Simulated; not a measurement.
# The cost of calculations on PbS3

PbS3 has 4 atoms, and is taken here as neutral and with spin multiplicity 1. A run at the PBE0-D4/def2-TZVPD level (194 basis functions) needed 6.0 s, on 4 threads of an Arm Neoverse V2. Every run below took under a minute.

Neighbour distances: Pb–S 2.42 to 3.02 Å, S–S 2.03 Å. Single points, computed with an electronic-structure code. Settings: def2-TZVPD (194 functions); no search from other starts; core potential. Each one ran with 4 threads of an Arm Neoverse V2.
- PBE-D4 (started from an earlier run): 2.4 s; energy −1387.03904 hartree
- r²SCAN-D4 (started from an earlier run): 12 s; energy −1387.50248 hartree
- PBE0-D4: 6.0 s; energy −1387.06733 hartree, HOMO–LUMO gap 1.07 eV

No ratio to PBE-D4 is drawn for r²SCAN-D4 or PBE0-D4, because of different settings or a start from an earlier run.

The PBE0-D4 run was launched with `dft run in.yaml --threads 4 --pin off --events-out ev --progress --plain --max-ram 4787MiB`.

Times are wall-clock times, each measured once on a shared host, where other jobs can slow it. The times of the program are those of a development build of December 2026. The results hold for the settings shown, and need not be converged.
